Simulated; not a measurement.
# Timings for NaSiHSO: HF and r²SCAN

NaSiHSO (SMILES S=[Si]1[OH+][Na-]1) has 5 atoms, and is taken here as neutral and with spin multiplicity 1. A run at the r²SCAN-D4/def2-SVP level (70 basis functions) took 3.9 s, on 1 thread of an Intel Xeon at 2.5 GHz (Skylake/Cascade Lake). Every run below took under ten seconds.

Neighbour distances include: Si–S 2.01 Å, Na–Si 2.68 Å, Si–O 1.68 Å, Na–O 2.44 Å. Single points, run with an electronic-structure code. Each run used 1 thread of an Intel Xeon at 2.5 GHz (Skylake/Cascade Lake).

| Method | Basis | Energy (hartree) | Wall time | Notes |
| --- | --- | --- | --- | --- |
| r²SCAN-D4 | def2-SVP (70 functions) | −925.43388 | 3.9 s | no search from other starts |
| HF | STO-3G (33 functions) | −913.01212 | 0.60 s |  |

No ratio is drawn from the two times, since the runs differ in settings.

The r²SCAN-D4/def2-SVP run was launched with `dft run input.yaml --threads 1 --pin off --max-ram 2610MiB --events-out events.jsonl --progress --plain --runs-dir runs`.

Times are wall-clock times, each measured once on a host shared with other jobs, which makes it rough. The program was a development build of December 2026, and later builds may differ in speed. Unless noted, its times include a search for a lower state from other starts. The results hold for the settings shown, and need not be converged.
